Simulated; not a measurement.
# The cost of calculations on Cu2Sn

Cu2Sn has 3 atoms, and is taken here as neutral and with spin multiplicity 5, which need not be its ground state. A run at the RPA@PBE/def2-TZVP level (140 basis functions) needed 6.0 s, on 4 threads of an Arm Neoverse V1, building on an earlier run. Every run below took under a minute.

Neighbour distances: Cu–Sn 2.62 Å, Cu–Cu 2.40 Å. Single points, run with an electronic-structure code. Settings: def2-TZVP (140 functions); unrestricted; no search from other starts; core potential; started from an earlier run. Each run used 4 threads of an Arm Neoverse V1.

| Method | Energy (hartree) | Correlation energy (hartree) | Wall time | Notes |
| --- | --- | --- | --- | --- |
| BLYP-D4 | −3495.44555 | – | 3.3 s |  |
| PBE-D4 | −3494.81285 | – | 3.0 s |  |
| B97M-V | −3494.59866 | – | 12 s |  |
| r²SCAN-D4 | −3495.34606 | – | 7.0 s |  |
| HF | −3491.19519 | – | 3.4 s |  |
| B3LYP-D4 | −3495.45969 | – | 5.0 s |  |
| PBE0-D4 | −3494.80690 | – | 6.0 s |  |
| ωB97X-V | −3494.91582 | – | 15 s |  |
| RPA@PBE | −3492.50640 | −1.45078 | 6.0 s | 22 frozen orbitals |

No ratio to PBE-D4 is drawn for the higher levels, because of a start from an earlier run.

The RPA@PBE run was launched with `dft run in.yaml --threads 4 --pin off --events-out ev --progress --plain --max-ram 3916MiB`.

Each time is the wall time of a single run on a shared host, where other jobs can slow it. The program was a development build of December 2026, and later builds may differ in speed. The results hold for the settings shown, and need not be converged.
